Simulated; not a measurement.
Si2N2H5: results and run times by method

Si2N2H5 (SMILES N[Si]=N[SiH3]) has 9 atoms, and is taken here as neutral and with spin multiplicity 2. A run at the CCSD(T)/def2-SVP level (89 basis functions) finished in 14 s, on 2 threads of an Arm Neoverse V1.

Neighbour distances: Si–N 1.62 to 1.72 Å, Si–H 1.50 Å, N–H 1.01 to 1.02 Å. Single points, computed with an electronic-structure code. Settings: unrestricted. Each one ran with 2 threads of an Arm Neoverse V1.

Method   Basis                       Energy (hartree)  Correlation energy (hartree)  Dipole (D)  Wall time  Notes
PBE0     def2-TZVPD (205 functions)  −691.18707        –                             3.48        9.3 s      also forces
MP2      def2-TZVPP (216 functions)  −690.38359        −0.63015                      –           24 s       12 frozen orbitals
CCSD(T)  def2-SVP (89 functions)     −689.97213        −0.56893                      –           14 s       12 frozen orbitals

No ratio to PBE0/def2-TZVPD is drawn for MP2/def2-TZVPP or CCSD(T)/def2-SVP, since the runs differ in settings.

Another geometry was used too. Neighbour distances: Si–N 1.63 to 1.71 Å, Si–H 1.47 Å, N–H 1.01 Å. Single point, computed with an electronic-structure code. Settings: def2-SVP (89 functions); unrestricted; no search from other starts. r²SCAN-D4 took 3.3 s on 2 threads of an Arm Neoverse V1. Result: energy −691.10605 hartree.

The CCSD(T)/def2-SVP run was launched with:
    dft run input.yaml --threads 2 --pin off --max-ram 4350MiB --events-out events.jsonl --progress --plain --runs-dir runs

Each time is the wall time of a single run on a shared host, where other jobs can slow it. The program was a development build of December 2026, and later builds may differ in speed. Unless noted, its times include a search for a lower state from other starts. Results belong to these settings; their convergence is not shown here.
